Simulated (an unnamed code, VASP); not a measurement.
# The cost of calculations on Al5Si3C3N5

The system is a periodic cell of composition Al5Si3C3N5. A run at the HSE06 level (96 atoms, 1×1×1 k mesh) finished in 3.7 min in the unnamed code, on 7 threads of an Arm Neoverse V2.

Cell: 96 atoms, space group P1, edges of 9.349, 10.760 and 10.041 Å, angles of 90°, 10.52 Å³ per atom. Single point with forces, populations and analysis of states, run with the unnamed code. Settings: plane waves to 420 eV with PAW; a 1×1×1 k mesh; no spin polarisation. HSE06 took 3.7 min on 7 threads of an Arm Neoverse V2. Result: gap 3.01 eV, largest force 0.249 eV/Å.

The cell is the same as above. Single point with forces and stress, computed with VASP 6.6.1. Settings: plane waves to 520 eV with PAW (Al, C, N, Si); a 1×1×1 shifted k mesh; no spin polarisation; symmetry off; PBEsol. Result: gap 2.14 eV, pressure 0.1 GPa, largest force 0.057 eV/Å.

Times are wall-clock times, each measured once on a host shared with other jobs, which makes it rough. The unnamed code was a development build of December 2026, and later builds may differ in speed. Gaps are read on the k mesh, which can miss the band edges. The results hold for the settings shown, and need not be converged.
